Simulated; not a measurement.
ZnH3OCl: results and run times by method

ZnH3OCl has 6 atoms, and is taken here as neutral and with spin multiplicity 1. A geometry optimisation at the B3LYP/def2-SVP level (78 basis functions) took 9.1 s, on 2 threads of an AMD EPYC 9R45 (Zen 5). Every run below took under a minute.

Neighbour distances at the start: Zn–O 1.78 Å, Zn–H 1.53 Å, Cl–H 1.32 Å, O–H 0.97 Å. No bond of normal length joins ZnH2O and HCl, which come within 1.92 Å. Geometry optimisation, run with an electronic-structure code. Settings: def2-SVP (78 functions). B3LYP took 9.1 s on 2 threads of an AMD EPYC 9R45 (Zen 5). Result: energy −2316.22365 hartree, dipole 2.81 D.

Neighbour distances at the start: Zn–O 1.76 Å, Zn–H 1.56 Å, Cl–H 1.34 Å, O–H 0.97 Å. No bond of normal length joins ZnH2O and HCl, which come within 1.86 Å. Geometry optimisation, run with an electronic-structure code. Settings: def2-SVP (78 functions). r²SCAN took 54 s on 2 threads of an Arm Neoverse V1. Result: energy −2316.07871 hartree, dipole 2.89 D.

The B3LYP run was launched with:
    dft run input.yaml --threads 2 --pin off --max-ram 3072MiB --backend cpu --events-out ev --progress --plain --runs-dir out

Each time is the wall time of a single run on a host shared with other jobs, which makes it rough. The times of the program are those of a development build of December 2026. Unless noted, its times include a search for a lower state from other starts. Results belong to these settings; their convergence is not shown here.
